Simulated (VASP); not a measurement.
# Fe3Sn at 2 levels of theory: results, times and hardware

The system is a crystal of composition Fe3Sn. A run at the r²SCAN level (4 atoms, 7×7×7 k mesh) finished in 1.7 min in VASP, with 1 MPI rank on an Intel Xeon 6975P-C (Granite Rapids). Every run below took under five minutes.

Cell: 4 atoms, space group Pm-3m, edges of 3.873 Å, angles of 90°, 14.52 Å³ per atom. Single points with populations, computed with VASP 6.6.1. Settings: spin-polarised.

| Method | Basis | k mesh | Gap (eV) | Pressure (GPa) | Net moment (μB) | Wall time | Hardware | Notes |
| --- | --- | --- | --- | --- | --- | --- | --- | --- |
| PBE | PAW (Fe, Sn_d), 520 eV | 11×11×11 | none | −5.6 | 7.30 | 2.4 min | 1 MPI rank, Intel Xeon Platinum 8488C (Sapphire Rapids) | also field gradients |
| r²SCAN | PAW (Fe, Sn_d), 660 eV | 7×7×7 | – | −5.9 | 7.80 | 1.7 min | 1 MPI rank, Intel Xeon 6975P-C (Granite Rapids) | total moment held |

No cost ratio is given, since the runs differ in hardware and settings. The time of r²SCAN includes a first step with PBE, which took 29 s.

Each step of the r²SCAN run was launched with `mpirun -np 1 vasp_std > vasp.out`.

Times are wall-clock times, each measured once on a shared host, where other jobs can slow it. The results hold for the settings shown, and need not be converged.
